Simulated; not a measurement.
# C2HF3S: results and run times by method

C2HF3S (SMILES FC(F)(F)C=S) has 7 atoms, and is taken here as neutral and with spin multiplicity 3, which need not be its ground state. A run at the PBE0/def2-TZVPD level (249 basis functions) needed 23 s, on 1 thread of an Intel Xeon at 2.7 GHz. Every run below took under a minute.

Neighbour distances: C–S 1.60 Å, C–F 1.32 to 1.34 Å, C–C 1.51 Å, C–H 1.10 Å. Single point, run with an electronic-structure code. Settings: def2-TZVPD (249 functions); unrestricted. PBE0 took 23 s on 1 thread of an Intel Xeon at 2.7 GHz. Result: energy −774.11553 hartree.

Another geometry was used too. Neighbour distances: C–S 1.60 Å, C–F 1.33 to 1.34 Å, C–C 1.51 Å, C–H 1.09 Å. Single point, run with an electronic-structure code. Settings: def2-SVP (93 functions); unrestricted; no search from other starts. r²SCAN-D4 took 4.2 s on 1 thread of an Intel Xeon at 2.7 GHz. Result: energy −773.84357 hartree.

The PBE0/def2-TZVPD run was launched with `dft run input.yaml --threads 1 --pin off --max-ram 2610MiB --events-out events.jsonl --progress --plain --runs-dir runs`.

Each time is the wall time of a single run on a shared host, where other jobs can slow it. The times of the program are those of a development build of December 2026. Unless noted, its times include a search for a lower state from other starts. The results hold for the settings shown, and need not be converged.
